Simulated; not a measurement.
# SiNH3ClF3 at 2 levels of theory: results, times and hardware

SiNH3ClF3 has 9 atoms, and is taken here as neutral and with spin multiplicity 1. A geometry optimisation at the B3LYP/def2-SVP level (107 basis functions) took 42 s, on 2 threads of an Intel Xeon Platinum 8175M (Skylake). Every run below took under a minute.

Neighbour distances at the start: Si–F 1.60 to 1.61 Å, Si–N 1.77 Å, Cl–H 1.31 Å, N–H 1.02 Å. No bond of normal length joins SiNH2F3 and HCl, which come within 2.31 Å. Geometry optimisation, run with an electronic-structure code. Settings: def2-SVP (107 functions). B3LYP took 42 s on 2 threads of an Intel Xeon Platinum 8175M (Skylake). Result: energy −1105.52263 hartree, dipole 3.50 D.

Neighbour distances at the start: Si–F 1.58 to 1.59 Å, Si–N 1.76 Å, Cl–H 1.32 Å, N–H 1.00 Å. No bond of normal length joins SiNH2F3 and HCl, which come within 2.26 Å. Geometry optimisation, run with an electronic-structure code. Settings: def2-SVP (107 functions). HF took 54 s on 2 threads of an Arm Neoverse V1. Result: energy −1102.66644 hartree, dipole 2.20 D.

The B3LYP run was launched with `dft run input.yaml --threads 2 --pin off --max-ram 3072MiB --backend cpu --events-out ev --progress --plain --runs-dir out`.

Each time is the wall time of a single run on a shared host, where other jobs can slow it. The program was a development build of December 2026, and later builds may differ in speed. Unless noted, its times include a search for a lower state from other starts. Results belong to these settings; their convergence is not shown here.
